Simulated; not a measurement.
# What r²SCAN and LC-ωPBE cost for CH5NSi

CH5NSi (SMILES [NH-][CH][SiH3]) has 8 atoms, and is taken here with a charge of −1 and with spin multiplicity 2. A run at the LC-ωPBE/6-31++G** level (88 basis functions) took 11 s, on 2 threads of an Arm Neoverse V2.

Neighbour distances include: Si–C 1.82 Å, C–N 1.34 Å, Si–H 1.49 to 1.53 Å, N–H 1.03 Å. Single points, run with an electronic-structure code. Settings: unrestricted. Each run used 2 threads of an Arm Neoverse V1.

| Method | Basis | Energy (hartree) | Wall time | Notes |
| --- | --- | --- | --- | --- |
| r²SCAN-D4 | def2-SVPD (104 functions) | −385.06502 | 3.0 s | no search from other starts |
| HF | STO-3G (24 functions) | −379.38322 | 0.10 s |  |

No cost ratio is given, since the runs differ in settings.

Another geometry was used too. Neighbour distances include: Si–C 1.89 Å, C–N 1.27 Å, Si–H 1.48 to 1.49 Å, N–H 1.02 Å. Single point with forces, run with an electronic-structure code. Settings: 6-31++G** (88 functions); restricted open-shell. LC-ωPBE took 11 s on 2 threads of an Arm Neoverse V2. Result: energy −385.12204 hartree.

The LC-ωPBE/6-31++G** run was launched with `dft run in.yaml --threads 2 --pin off --events-out ev --progress --plain --max-ram 4352MiB`.

Times are wall-clock times, each measured once on a host shared with other jobs, which makes it rough. The times of the program are those of a development build of December 2026. Unless noted, its times include a search for a lower state from other starts. The results hold for the settings shown, and need not be converged.
